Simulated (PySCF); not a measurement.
# How long does MP2 take for ZrNH3OIF?

ZrNH3OIF (SMILES [NH2][Zr]([OH])([F])[I]) has 8 atoms, and is taken here as neutral and with spin multiplicity 1. A run at the MP2/STO-3G level (72 basis functions) finished in 22 s in PySCF, on 1 thread of an Intel Xeon at 2.7 GHz. Every run below took under five minutes.

Neighbour distances include: Zr–I 2.78 Å, Zr–F 1.87 Å, Zr–O 1.86 Å, Zr–N 2.01 Å. Single points with forces, computed with PySCF 2.14.0. Each run used 1 thread of an Intel Xeon at 2.7 GHz.

| Method | Basis | Energy (hartree) | Correlation energy (hartree) | HOMO–LUMO gap (eV) | Dipole (D) | Wall time | Notes |
| --- | --- | --- | --- | --- | --- | --- | --- |
| BP86 | STO-3G (72 functions) | −10587.01985 | – | 5.63 | 5.78 | 41 s |  |
| HF | STO-3G (72 functions) | −10581.47720 | – | 14.28 | 5.64 | 14 s |  |
| PBE0 | def2-SVP (114 functions) | −576.21642 | – | 6.17 | 5.49 | 66 s | core potential |
| TPSSh | STO-3G (72 functions) | −10586.00342 | – | 6.69 | 5.78 | 58 s |  |
| MP2 | STO-3G (72 functions) | −10581.68596 | −0.20876 | – | – | 22 s | 35 frozen orbitals |

At the same numerical settings on the same kind of machine, TPSSh/STO-3G took about 1.4 times as long as BP86/STO-3G, and MP2/STO-3G about 0.53 times. A ratio under one can come from fewer iterations or a quieter host. No ratio to BP86/STO-3G is drawn for PBE0/def2-SVP, since the runs differ in settings.

The MP2/STO-3G run was launched with `OMP_NUM_THREADS=1 python calc.py`.

Each time is the wall time of a single run on a shared host, where other jobs can slow it. The results hold for the settings shown, and need not be converged.
